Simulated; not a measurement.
# Timings for Si2NH3: PBE, CCSD(T) and more

Si2NH3 has 6 atoms, and is taken here as neutral and with spin multiplicity 1. A run at the CCSD(T)/def2-TZVPP level (157 basis functions) needed 14 s, on 2 threads of an Arm Neoverse V1. Every run below took under a minute.

Neighbour distances: Si–Si 2.28 Å, Si–N 1.53 Å, Si–H 1.54 Å, N–H 1.00 Å. Single points, computed with an electronic-structure code. Settings: def2-TZVPP (157 functions). Each run used 2 threads of an Arm Neoverse V1.

| Method | Energy (hartree) | Correlation energy (hartree) | HOMO–LUMO gap (eV) | Wall time | Notes |
| --- | --- | --- | --- | --- | --- |
| PBE-D4 | −635.15627 | – | – | 1.2 s |  |
| r²SCAN-D4 | −635.42363 | – | – | 3.2 s |  |
| B3LYP-D4 | −635.55915 | – | – | 2.0 s |  |
| PBE0-D4 | −635.20135 | – | 5.42 | 1.8 s |  |
| ωB97M-V | −635.44643 | – | – | 6.5 s |  |
| CCSD(T) | −634.50347 | −0.49484 | – | 14 s | 11 frozen orbitals |

On like hardware and at like settings, r²SCAN-D4 took about 2.6 times as long as PBE-D4, ωB97M-V about 5.2 times and CCSD(T) about 11 times.

The CCSD(T) run was launched with `dft run in.yaml --threads 2 --pin off --events-out ev --progress --plain --max-ram 4352MiB`.

Each time is the wall time of a single run on a host shared with other jobs, which makes it rough. The times of the program are those of a development build of December 2026. Unless noted, its times include a search for a lower state from other starts. Results belong to these settings; their convergence is not shown here.
